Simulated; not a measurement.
# Timings for SiAsNH5: PBE, MP2 and more

SiAsNH5 has 8 atoms, and is taken here as neutral and with spin multiplicity 2. A run at the MP2/def2-SVP level (89 basis functions) finished in 1.5 s, on 1 thread of an AMD EPYC 9R45 (Zen 5). Every run below took under ten seconds.

Neighbour distances include: Si–As 2.37 Å, As–N 1.83 Å, As–H 1.54 Å, Si–H 1.49 Å. Single points, run with an electronic-structure code. Settings: def2-SVP (89 functions); unrestricted. Hardware for each run: 1 thread of an AMD EPYC 9R45 (Zen 5).

| Method | Energy (hartree) | Correlation energy (hartree) | Wall time | Notes |
| --- | --- | --- | --- | --- |
| PBE | −2582.08296 | – | 1.1 s |  |
| HF | −2580.02346 | – | 1.4 s |  |
| B3LYP | −2582.70696 | – | 1.9 s |  |
| MP2 | −2580.49795 | −0.47450 | 1.5 s | 15 frozen orbitals |

No ratio to PBE is drawn for B3LYP or MP2, because of searches for a lower state.

The MP2 run was launched with `dft run molecule.yaml --threads 1 --pin off --max-ram 3480MiB --events-out events.jsonl --progress --plain --runs-dir runs`.

Times are wall-clock times, each measured once on a shared host, where other jobs can slow it. The times of the program are those of a development build of December 2026. Unless noted, its times include a search for a lower state from other starts. The results hold for the settings shown, and need not be converged.
